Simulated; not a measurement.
# The cost of calculations on Ti4Ta

The system is a crystal of composition Ti4Ta. A run at the r²SCAN level (5 atoms, 10×10×10 k mesh) took 59 s, on 1 thread of an Intel Xeon at 2.7 GHz. Every run below took under five minutes.

Starting cell: 5 atoms, space group I4/m, edges of 5.412 Å, angles of 95.3°, 95.3° and 144.6°, 17.49 Å³ per atom. Relaxation of cell and atoms, run with an electronic-structure code. Settings: plane waves to 420 eV with PAW; a 10×10×10 k mesh; no spin polarisation. PBE took 2.8 min on 1 thread of an Intel Xeon at 2.7 GHz. Result: relaxed volume 17.43 Å³/atom, no gap.

Another cell: 5 atoms, space group I4/m, edges of 5.368 Å, angles of 95.6°, 95.6° and 143.6°, 17.43 Å³ per atom. Single point with forces and stress, computed with an electronic-structure code. Settings: plane waves to 500 eV with PAW; a 10×10×10 k mesh; no spin polarisation. r²SCAN took 59 s on 1 thread of an Intel Xeon at 2.7 GHz. Result: no gap, pressure −0.7 GPa, largest force 0.040 eV/Å.

The r²SCAN run was launched with `dft run input.yaml --threads 1 --pin off --max-ram 2560MiB --backend cpu --events-out ev --progress --plain --runs-dir out`.

Each time is the wall time of a single run on a shared host, where other jobs can slow it. The program was a development build of December 2026, and later builds may differ in speed. Results belong to these settings; their convergence is not shown here.
